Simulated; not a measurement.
# Timings for CFeO: PBE, PBE0 and more

CFeO (SMILES O=[C]=[Fe]) has 3 atoms, and is taken here as neutral and with spin multiplicity 3, which need not be its ground state. A run at the PBE0-D4/def2-SVPD level (77 basis functions) needed 6.0 s, on 4 threads of an Intel Xeon at 2.5 GHz (Skylake/Cascade Lake). Every run below took under five minutes.

Neighbour distances: Fe–C 1.77 Å, C–O 1.14 Å. Single points, computed with an electronic-structure code. Settings: unrestricted. Each run used 4 threads of an Intel Xeon at 2.5 GHz (Skylake/Cascade Lake).

| Method | Basis | Energy (hartree) | Wall time | Notes |
| --- | --- | --- | --- | --- |
| LDA | def2-TZVPPD | −1373.73422 | 18 s |  |
| PBE-D4 | def2-TZVPPD | −1376.71210 | 34 s |  |
| r²SCAN-D4 | def2-TZVPPD | −1376.97383 | 61 s |  |
| B3LYP-D4 | def2-TZVPPD | −1377.08578 | 16 s |  |
| PBE0-D4 | def2-SVPD (77 functions) | −1376.39274 | 6.0 s |  |
| ωB97M-V | def2-TZVPPD | −1376.93832 | 73 s |  |
| B2PLYP | def2-TZVPPD | −1376.80074 | 32 s | 7 frozen orbitals |

No ratio to PBE-D4/def2-TZVPPD is drawn for the higher levels, because of different settings or searches for a lower state. ⟨S²⟩ of the unrestricted determinant reaches 3.02, against 2.00 for a pure spin state.

The PBE0-D4/def2-SVPD run was launched with `dft run input.yaml --threads 4 --pin off --max-ram 10240MiB --backend cpu --events-out ev --progress --plain --runs-dir out`.

Each time is the wall time of a single run on a shared host, where other jobs can slow it. The program was a development build of December 2026, and later builds may differ in speed. Unless noted, its times include a search for a lower state from other starts. Results belong to these settings; their convergence is not shown here.
